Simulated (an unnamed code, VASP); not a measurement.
# Timings for CH3F: PBE, PBE0 and more

The system is a crystal of composition CH3F. A run at the PBE0 level (20 atoms, 4×2×2 k mesh) took 15 min in VASP, on one NVIDIA H100 GPU and 4 MPI ranks on an AMD EPYC 7R13 (Zen 3).

Starting cell: 20 atoms, space group P2_1/c, edges of 3.960, 7.502 and 6.831 Å, angles of 90°, 112.7° and 90°, 9.36 Å³ per atom. Relaxations of cell and atoms, computed with the unnamed code. Settings: a 2×2×2 k mesh; no spin polarisation. Each run used 6 threads of an AMD EPYC 9R45 (Zen 5).
- LDA (plane waves to 420 eV with PAW (an earlier set)): relaxed volume 7.62 Å³/atom, gap 7.01 eV
- PBE (plane waves to 420 eV with PAW (an earlier set)): relaxed volume 11.59 Å³/atom, gap 6.89 eV
- r²SCAN (plane waves to 500 eV with PAW (an earlier set)): relaxed volume 9.28 Å³/atom, gap 7.91 eV

No ratio to PBE is drawn for r²SCAN, since the runs differ in settings.

Another cell: 20 atoms, space group P2_1/c, edges of 3.892, 7.481 and 6.848 Å, angles of 90°, 111.5° and 90°, 9.28 Å³ per atom. Single points with forces, stress and fields on a grid, computed with VASP 6.6.1. Settings: no spin polarisation.
- r²SCAN (plane waves to 660 eV with PAW (C, F, H); 2×2×2 mesh): 15 min with 1 MPI rank on an Intel Xeon Platinum 8259CL (Cascade Lake); gap 7.91 eV, pressure 0.4 GPa, largest force 0.331 eV/Å
- PBE0 (plane waves to 520 eV with PAW (C, F, H); 4×2×2 mesh; PRECFOCK = Fast): 15 min on one NVIDIA H100 GPU and 4 MPI ranks on an AMD EPYC 7R13 (Zen 3); gap 9.88 eV, pressure 0.4 GPa, largest force 0.079 eV/Å

No cost ratio is given, since the runs differ in hardware and settings. The times of r²SCAN and PBE0 include a first step with PBE, which took 3.7 min and 55 s. A busy host probably lengthened the run of PBE0.

Each step of the PBE0 run was launched with `mpirun -np 4 vasp_std > vasp.out`.

Each time is the wall time of a single run on a host shared with other jobs, which makes it rough. Other jobs may have used the GPU too. Gaps are read on the k mesh, which can miss the band edges. The 2×2×2 mesh is coarse, and a denser one would cost more. Results belong to these settings; their convergence is not shown here.
